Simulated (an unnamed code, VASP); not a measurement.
# Zn14Ga10N10O14: results and run times by method

The system is an interface cell of composition Zn14Ga10N10O14. A run at the HSE06 level (48 atoms, 3×4×1 k mesh) finished in 72 s in the unnamed code, on one NVIDIA H100 GPU and 4 threads of an AMD EPYC 7R13 (Zen 3).

Cell: 48 atoms, edges of 5.262, 3.230 and 33.150 Å, angles of 90°. Single points with forces, populations and analysis of states, run with the unnamed code. Settings: a 3×4×1 k mesh; no spin polarisation. Each one ran with one NVIDIA H100 GPU and 4 threads of an AMD EPYC 7R13 (Zen 3).

| Method | Basis | Gap (eV) | Largest force (eV/Å) | Wall time |
| --- | --- | --- | --- | --- |
| r²SCAN | PAW, 500 eV | 1.10 | 0.099 | 12 s |
| HSE06 | PAW, 420 eV | 1.93 | 0.161 | 72 s |

No cost ratio is given, since the runs differ in settings.

The cell is the same as above. Single point with forces and stress, run with VASP 6.6.1. Settings: plane waves to 520 eV with PAW (Ga_d, N, O, Zn); a 4×6×1 k mesh; no spin polarisation. PBEsol result: gap 0.70 eV, largest force 0.055 eV/Å.

The HSE06 run was launched with `dft run in.yaml --threads 4 --pin off --max-ram 61750MiB --runs-dir r --events-out ev --progress --plain --backend cuda --devices 0, --max-vram 37GiB`.

Each time is the wall time of a single run on a shared host, where other jobs can slow it. Other jobs may have used the GPU too. The times of the unnamed code are those of a development build of December 2026. Gaps lie between the cell's highest filled and lowest empty level on the k mesh. Results belong to these settings; their convergence is not shown here.
